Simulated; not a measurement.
CH4F3NTi at 2 levels of theory: results, times and hardware

CH4F3NTi has 10 atoms, and is taken here as neutral and with spin multiplicity 1. A run at the CCSD(T)/def2-SVP level (121 basis functions) needed 48 s, on 2 threads of an Arm Neoverse V1. Every run below took under a minute.

Neighbour distances include: Ti–F 1.76 Å, Ti–N 2.15 Å, Ti–C 2.03 Å, C–N 1.45 Å. Single points, run with an electronic-structure code. Each run used 2 threads of an Arm Neoverse V1.

Method   Basis                       Energy (hartree)  Correlation energy (hartree)  Wall time  Notes
MP2      def2-TZVPP (275 functions)  −1243.33282       −1.57760                      13 s       10 frozen orbitals
CCSD(T)  def2-SVP (121 functions)    −1242.38644       −1.24787                      48 s       10 frozen orbitals

No cost ratio is given, since the runs differ in settings.

The CCSD(T)/def2-SVP run was launched with:
    dft run input.yaml --threads 2 --pin off --max-ram 5220MiB --events-out events.jsonl --progress --plain --runs-dir runs

Each time is the wall time of a single run on a host shared with other jobs, which makes it rough. The program was a development build of December 2026, and later builds may differ in speed. Unless noted, its times include a search for a lower state from other starts. The results hold for the settings shown, and need not be converged.
